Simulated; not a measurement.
# PdCl2 at 3 levels of theory: results, times and hardware

The system is a crystal of composition PdCl2. A run at the r²SCAN level (3 atoms, 9×9×9 k mesh) finished in 36 s, on 1 thread of an Intel Xeon Platinum 8375C (Ice Lake), building on an earlier run. Every run below took under a minute.

Cell: 3 atoms, space group R-3m, edges of 6.348 Å, angles of 36°, 26.35 Å³ per atom. Single points with forces, stress and populations, run with an electronic-structure code. Settings: plane waves to 420 eV with PAW; a 6×6×6 k mesh; spin-polarised.

| Method | Gap (eV) | Pressure (GPa) | Largest force (eV/Å) | Net moment (μB) | Wall time | Hardware | Notes |
| --- | --- | --- | --- | --- | --- | --- | --- |
| LDA+U | none | −11.3 | 1.352 | 0.00 | 1.9 s | 2 threads, AMD EPYC 7R13 (Zen 3) | U = 3 eV on Pd; total moment held |
| PBE+U | 0.87 | −5.6 | 0.906 | 2.00 | 9.5 s | 2 threads, Arm Neoverse N1 | U = 2 eV on Pd |

No cost ratio is given, since the runs differ in hardware and settings. The forces show that the atoms are well away from equilibrium.

Another cell: 3 atoms, space group R-3m, edges of 3.514, 3.514 and 6.194 Å, angles of 106.5°, 90° and 120°, 20.87 Å³ per atom. Single point with forces, stress, DOS, Bader charges, populations and fields on a grid, run with an electronic-structure code. Settings: plane waves to 500 eV with PAW; a 9×9×9 k mesh; no spin polarisation; started from an earlier run. r²SCAN took 36 s on 1 thread of an Intel Xeon Platinum 8375C (Ice Lake). Result: no gap, pressure 5.3 GPa, largest force 0.712 eV/Å.

The forces show that the atoms are well away from equilibrium.

The r²SCAN run was launched with `dft run input.yaml --threads 1 --pin off --max-ram 2560MiB --backend cpu --events-out ev --progress --plain --runs-dir out`.

Each time is the wall time of a single run on a shared host, where other jobs can slow it. The times of the program are those of a development build of December 2026. Gaps are read on the k mesh, which can miss the band edges. Results belong to these settings; their convergence is not shown here.
